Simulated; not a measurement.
# Mg5Se4: results and run times by method

Mg5Se4 has 9 atoms, and is taken here with a charge of +1 and with spin multiplicity 2. A run at the MP2/def2-SVP level (218 basis functions) finished in 16 s, on 4 threads of an Arm Neoverse V2, building on an earlier run. Every run below took under a minute.

Neighbour distances: Mg–Se 2.50 to 2.78 Å, Mg–Mg 3.08 to 3.33 Å. Single points, run with an electronic-structure code. Settings: def2-SVP (218 functions); unrestricted; no search from other starts; started from an earlier run. Each one ran with 4 threads of an Arm Neoverse V2.
- PBE-D4: 13 s; energy −10603.30887 hartree
- r²SCAN-D4: 29 s; energy −10605.22318 hartree
- PBE0-D4: 20 s; energy −10603.71436 hartree
- MP2 (41 frozen orbitals): 16 s; energy −10597.27317 hartree, correlation energy −1.10273 hartree

No ratio to PBE-D4 is drawn for r²SCAN-D4, PBE0-D4 or MP2, because of a start from an earlier run.

The MP2 run was launched with `dft run in.yaml --threads 4 --pin off --events-out ev --progress --plain --max-ram 6963MiB`.

Times are wall-clock times, each measured once on a shared host, where other jobs can slow it. The program was a development build of December 2026, and later builds may differ in speed. Results belong to these settings; their convergence is not shown here.
